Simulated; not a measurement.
# C2H6Cl2S2Zr at 3 levels of theory: results, times and hardware

C2H6Cl2S2Zr has 13 atoms, and is taken here with a charge of −1 and with spin multiplicity 2. A run at the PBE0-D4/def2-TZVPD level (352 basis functions) needed 88 s, on 4 threads of an Arm Neoverse V1. Every run below took under five minutes.

Neighbour distances include: Zr–Cl 2.37 Å, Zr–S 2.40 Å, Zr–C 2.84 to 2.85 Å, C–S 1.84 Å. Single points, computed with an electronic-structure code. Settings: def2-TZVPD (352 functions); unrestricted; no search from other starts; core potential. Each run used 4 threads of an Arm Neoverse V1.
- PBE-D4 (started from an earlier run): 24 s; energy −1843.23624 hartree
- LC-ωPBE (started from an earlier run): 92 s; energy −1843.51607 hartree
- PBE0-D4: 88 s; energy −1843.36144 hartree

No ratio to PBE-D4 is drawn for LC-ωPBE or PBE0-D4, because of different settings or a start from an earlier run. The highest filled level lies above zero in at least one run, where the extra charge is then held only by the finite basis.

The PBE0-D4 run was launched with `dft run in.yaml --threads 4 --pin off --events-out ev --progress --plain --max-ram 4787MiB`.

Times are wall-clock times, each measured once on a shared host, where other jobs can slow it. The program was a development build of December 2026, and later builds may differ in speed. The results hold for the settings shown, and need not be converged.
